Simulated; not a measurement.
# How long does CCSD(T) take for Si2NH5O2Cl2?

Si2NH5O2Cl2 (SMILES O[SiH](O)N[SiH](Cl)Cl) has 12 atoms, and is taken here as neutral and with spin multiplicity 1. A run at the CCSD(T)/def2-TZVPP level (331 basis functions) finished in 13 s, on one NVIDIA H100 GPU and 2 threads of an AMD EPYC 7R13 (Zen 3).

Neighbour distances include: Si–Cl 2.04 to 2.05 Å, Si–O 1.63 to 1.64 Å, Si–N 1.69 to 1.73 Å, Si–H 1.47 to 1.48 Å. Single points, computed with an electronic-structure code. Each one ran with one NVIDIA H100 GPU and 2 threads of an AMD EPYC 7R13 (Zen 3).

| Method | Basis | Energy (hartree) | Correlation energy (hartree) | HOMO–LUMO gap (eV) | Dipole (D) | Wall time | Notes |
| --- | --- | --- | --- | --- | --- | --- | --- |
| PBE-D4 | def2-TZVPP (331 functions) | −1707.12792 | – | 6.45 | 1.03 | 4.9 s | also forces |
| r²SCAN-D4 | def2-TZVPP (331 functions) | −1707.81641 | – | 7.20 | 1.05 | 4.8 s | also forces |
| PBE0-D4 | def2-TZVPP (331 functions) | −1707.26452 | – | 8.83 | – | 4.7 s |  |
| ωB97M-V | def2-TZVPP (331 functions) | −1707.88425 | – | 12.84 | 0.99 | 9.0 s | also forces |
| ωB97X-V | def2-TZVPP (331 functions) | −1707.72884 | – | 13.36 | – | 7.5 s |  |
| B2PLYP | def2-TZVPP (331 functions) | −1707.39029 | – | – | – | 4.6 s | 23 frozen orbitals |
| MP2 | def2-QZVPP (601 functions) | −1705.86280 | −1.41293 | – | – | 6.0 s | 23 frozen orbitals |
| CCSD(T) | def2-TZVPP (331 functions) | −1705.80142 | −1.40614 | – | – | 13 s | 23 frozen orbitals |

No ratio to PBE-D4/def2-TZVPP is drawn for the higher levels, because of different settings or a GPU on a shared host.

The CCSD(T)/def2-TZVPP run was launched with `dft run in.yaml --threads 2 --pin off --events-out ev --progress --plain --max-ram 22528MiB --backend cuda --devices 0, --max-vram 18GiB`.

Each time is the wall time of a single run on a shared host, where other jobs can slow it. Other jobs may have used the GPU too. The program was a development build of December 2026, and later builds may differ in speed. Unless noted, its times include a search for a lower state from other starts. The results hold for the settings shown, and need not be converged.
